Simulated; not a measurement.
# How long does r²SCAN take for C5H6O4?

C5H6O4 (SMILES C=C(O)C=C(O)OC=O) has 15 atoms, and is taken here as neutral and with spin multiplicity 1. A run at the r²SCAN-D4/def2-SVP level (156 basis functions) needed 6.9 s, on 2 threads of an Intel Xeon at 2.5 GHz (Skylake/Cascade Lake). Every run below took under ten seconds.

Neighbour distances: C–O 1.20 to 1.40 Å, C–C 1.34 to 1.45 Å, O–H 0.96 to 0.98 Å, C–H 1.07 to 1.10 Å. Single points, run with an electronic-structure code. Each one ran with 2 threads of an Intel Xeon at 2.5 GHz (Skylake/Cascade Lake).

| Method | Basis | Energy (hartree) | HOMO–LUMO gap (eV) | Wall time | Notes |
| --- | --- | --- | --- | --- | --- |
| r²SCAN-D4 | def2-SVP (156 functions) | −494.37387 | 2.75 | 6.9 s | no search from other starts |
| HF | STO-3G (51 functions) | −485.77764 | – | 1.1 s |  |

No cost ratio is given, since the runs differ in settings.

The r²SCAN-D4/def2-SVP run was launched with `dft run input.yaml --threads 2 --pin off --max-ram 5220MiB --events-out events.jsonl --progress --plain --runs-dir runs`.

Each time is the wall time of a single run on a shared host, where other jobs can slow it. The program was a development build of December 2026, and later builds may differ in speed. Unless noted, its times include a search for a lower state from other starts. The results hold for the settings shown, and need not be converged.
